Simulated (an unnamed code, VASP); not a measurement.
# Timings for La2Rh5B4: PBE and r²SCAN

The system is a crystal of composition La2Rh5B4. A relaxation of cell and atoms at the r²SCAN level (11 atoms, 5×5×5 k mesh) finished in 2.3 h in VASP, with 1 MPI rank on an Intel Xeon (Emerald Rapids).

Starting cell: 11 atoms, space group Fmmm, edges of 7.549, 6.306 and 5.694 Å, angles of 77.8°, 54.7° and 47.5°, 14.17 Å³ per atom. Relaxation of cell and atoms, computed with VASP 6.6.1. Settings: plane waves to 600 eV with PAW (B, La, Rh_pv); a 5×5×5 k mesh; no spin polarisation. r²SCAN took 2.3 h with 1 MPI rank on an Intel Xeon (Emerald Rapids). Result: relaxed volume 14.27 Å³/atom, no gap.

The time of r²SCAN includes a first step with PBE, which took 6.2 min.

Starting cell: 11 atoms, space group Fmmm, edges of 7.566, 6.294 and 5.733 Å, angles of 77.8°, 54.4° and 47.8°, 14.27 Å³ per atom. Relaxation of cell and atoms, computed with the unnamed code. Settings: plane waves to 420 eV with PAW; an 8×8×8 k mesh; no spin polarisation; PBE. Result: relaxed volume 14.41 Å³/atom, no gap.

Each step of the r²SCAN run was launched with `mpirun -np 1 vasp_std > vasp.out`.

Each time is the wall time of a single run on a shared host, where other jobs can slow it. Results belong to these settings; their convergence is not shown here.
